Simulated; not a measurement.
# CHGaSi2: results and run times by method

CHGaSi2 has 5 atoms, and is taken here as neutral and with spin multiplicity 1. A run at the r²SCAN-D4/def2-SVP level (87 basis functions) finished in 0.84 s, on 2 threads of an Intel Xeon 6975P-C (Granite Rapids). Every run below took under ten seconds.

Neighbour distances: Ga–Si 2.84 to 2.85 Å, Si–C 1.78 Å. No bond of normal length joins CGaSi2 and H, which come within 2.07 Å. Single points, computed with an electronic-structure code. Each one ran with 2 threads of an Intel Xeon 6975P-C (Granite Rapids).
- r²SCAN-D4 (def2-SVP, 87 functions; no search from other starts): 0.84 s; energy −2541.83237 hartree, HOMO–LUMO gap 1.28 eV
- HF (STO-3G, 42 functions): 0.64 s; energy −2509.70719 hartree

No cost ratio is given, since the runs differ in settings.

The r²SCAN-D4/def2-SVP run was launched with `dft run input.yaml --threads 2 --pin off --max-ram 4350MiB --events-out events.jsonl --progress --plain --runs-dir runs`.

Times are wall-clock times, each measured once on a shared host, where other jobs can slow it. The times of the program are those of a development build of December 2026. Unless noted, its times include a search for a lower state from other starts. Results belong to these settings; their convergence is not shown here.
